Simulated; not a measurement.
# The cost of calculations on AlBGeH4Cl2

AlBGeH4Cl2 has 9 atoms, and is taken here as neutral and with spin multiplicity 1. A run at the r²SCAN-D4/def2-SVP level (120 basis functions) finished in 1.9 s, on 2 threads of an Intel Xeon 6975P-C (Granite Rapids). Every run below took under ten seconds.

Neighbour distances include: Ge–Cl 2.76 Å, Al–Ge 2.46 Å, B–Ge 2.04 Å, Al–Cl 2.04 to 2.14 Å. No bond of normal length joins AlBGeH2Cl2, H and H, which come within 0.81 Å. Single points, computed with an electronic-structure code. Hardware for each run: 2 threads of an Intel Xeon 6975P-C (Granite Rapids).

| Method | Basis | Energy (hartree) | HOMO–LUMO gap (eV) | Wall time | Notes |
| --- | --- | --- | --- | --- | --- |
| r²SCAN-D4 | def2-SVP (120 functions) | −3266.39956 | 2.21 | 1.9 s | no search from other starts |
| HF | STO-3G (54 functions) | −3226.67986 | – | 0.26 s |  |

No ratio is drawn from the two times, since the runs differ in settings.

The r²SCAN-D4/def2-SVP run was launched with `dft run input.yaml --threads 2 --pin off --max-ram 4350MiB --events-out events.jsonl --progress --plain --runs-dir runs`.

Each time is the wall time of a single run on a host shared with other jobs, which makes it rough. The times of the program are those of a development build of December 2026. Unless noted, its times include a search for a lower state from other starts. Results belong to these settings; their convergence is not shown here.
